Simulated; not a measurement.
# COTeZn at 2 levels of theory: results, times and hardware

COTeZn has 4 atoms, and is taken here as neutral and with spin multiplicity 1. A run at the r²SCAN-D4/def2-SVP level (85 basis functions) took 1.6 s, on 2 threads of an Arm Neoverse V1.

Neighbour distances: C–Te 1.93 Å, Zn–O 2.20 Å, C–O 1.19 Å. Single points, computed with an electronic-structure code. Hardware for each run: 2 threads of an Arm Neoverse V1.

| Method | Basis | Energy (hartree) | Wall time | Notes |
| --- | --- | --- | --- | --- |
| r²SCAN-D4 | def2-SVP (85 functions) | −2160.38940 | 1.6 s | no search from other starts; core potential |
| HF | STO-3G (55 functions) | −8415.51479 | 6.0 s |  |

No ratio is drawn from the two times, since the runs differ in settings.

The r²SCAN-D4/def2-SVP run was launched with `dft run input.yaml --threads 2 --pin off --max-ram 4350MiB --events-out events.jsonl --progress --plain --runs-dir runs`.

Each time is the wall time of a single run on a host shared with other jobs, which makes it rough. The times of the program are those of a development build of December 2026. Unless noted, its times include a search for a lower state from other starts. Results belong to these settings; their convergence is not shown here.
